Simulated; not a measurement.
# Timings for SiNH5O2: r²SCAN, CCSD(T) and more

SiNH5O2 (SMILES NO[SiH2]O) has 9 atoms, and is taken here as neutral and with spin multiplicity 1. A run at the CCSD(T)/def2-TZVP level (160 basis functions) finished in 33 s, on 2 threads of an Arm Neoverse V2. Every run below took under a minute.

Neighbour distances include: Si–O 1.62 to 1.66 Å, N–O 1.44 Å, Si–H 1.46 Å, O–H 0.96 Å. Single points, run with an electronic-structure code. Each run used 2 threads of an Arm Neoverse V2.

| Method | Basis | Energy (hartree) | Wall time | Notes |
| --- | --- | --- | --- | --- |
| r²SCAN-D4 | def2-SVP (85 functions) | −497.32094 | 1.3 s | no search from other starts |
| HF | STO-3G (29 functions) | −489.91714 | 0.10 s |  |

No cost ratio is given, since the runs differ in settings.

Another geometry was used too. Neighbour distances include: Si–O 1.66 to 1.68 Å, N–O 1.46 Å, Si–H 1.48 to 1.49 Å, O–H 0.97 Å. Single point, computed with an electronic-structure code. Settings: def2-TZVP (160 functions). CCSD(T) (8 frozen orbitals) took 33 s on 2 threads of an Arm Neoverse V2. Result: energy −497.00824 hartree, correlation energy −0.86142 hartree.

The CCSD(T)/def2-TZVP run was launched with `dft run input.yaml --threads 2 --pin off --max-ram 4350MiB --events-out events.jsonl --progress --plain --runs-dir runs`.

Each time is the wall time of a single run on a host shared with other jobs, which makes it rough. The times of the program are those of a development build of December 2026. Unless noted, its times include a search for a lower state from other starts. The results hold for the settings shown, and need not be converged.
